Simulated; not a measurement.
# Timings for InNH2OCl: r²SCAN, CCSD(T) and more

InNH2OCl (SMILES [Cl][In-2]1[NH2+][O]1) has 6 atoms, and is taken here with a charge of −1 and with spin multiplicity 1. A run at the CCSD(T)/def2-SVPD level (118 basis functions) needed 20 s, on 2 threads of an Arm Neoverse V1.

Neighbour distances include: In–Cl 2.72 Å, In–O 2.24 Å, In–N 2.57 Å, N–O 1.43 Å. Single points, run with an electronic-structure code. Settings: core potential. Each one ran with 2 threads of an Arm Neoverse V1.
- MP2 (def2-TZVPPD, 218 functions; 11 frozen orbitals): 6.0 s; energy −780.25827 hartree, correlation energy −0.94544 hartree
- CCSD(T) (def2-SVPD, 118 functions; 11 frozen orbitals): 20 s; energy −779.68891 hartree, correlation energy −0.67702 hartree

No ratio is drawn from the two times, since the runs differ in settings.

Another geometry was used too. Neighbour distances include: In–Cl 2.68 Å, In–O 2.30 Å, In–N 2.64 Å, N–O 1.45 Å. Single point, run with an electronic-structure code. Settings: def2-SVPD (118 functions); no search from other starts; core potential. r²SCAN-D4 took 2.3 s on 2 threads of an Arm Neoverse V1. Result: energy −781.34621 hartree.

The CCSD(T)/def2-SVPD run was launched with `dft run input.yaml --threads 2 --pin off --max-ram 4350MiB --events-out events.jsonl --progress --plain --runs-dir runs`.

Each time is the wall time of a single run on a shared host, where other jobs can slow it. The program was a development build of December 2026, and later builds may differ in speed. Unless noted, its times include a search for a lower state from other starts. The results hold for the settings shown, and need not be converged.
